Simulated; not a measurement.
# The cost of calculations on YCd2

The system is a crystal of composition YCd2. A relaxation of cell and atoms at the r²SCAN level (3 atoms, 12×12×14 k mesh) finished in 2.5 min, on 1 thread of an Arm Neoverse V1.

Starting cell: 3 atoms, space group P6/mmm, edges of 4.903, 4.903 and 3.520 Å, angles of 90°, 90° and 120°, 24.43 Å³ per atom. Relaxations of cell and atoms, run with an electronic-structure code. Settings: a 12×12×14 k mesh; no spin polarisation. Each run used 1 thread of an Arm Neoverse V1.
- PBE (plane waves to 420 eV with PAW): 65 s; relaxed volume 24.78 Å³/atom, no gap
- r²SCAN (plane waves to 500 eV with PAW): 2.5 min; relaxed volume 24.35 Å³/atom, no gap

No cost ratio is given, since the runs differ in settings.

The r²SCAN run was launched with `dft run input.yaml --threads 1 --pin off --max-ram 2560MiB --backend cpu --events-out ev --progress --plain --runs-dir out`.

Times are wall-clock times, each measured once on a shared host, where other jobs can slow it. The program was a development build of December 2026, and later builds may differ in speed. Results belong to these settings; their convergence is not shown here.
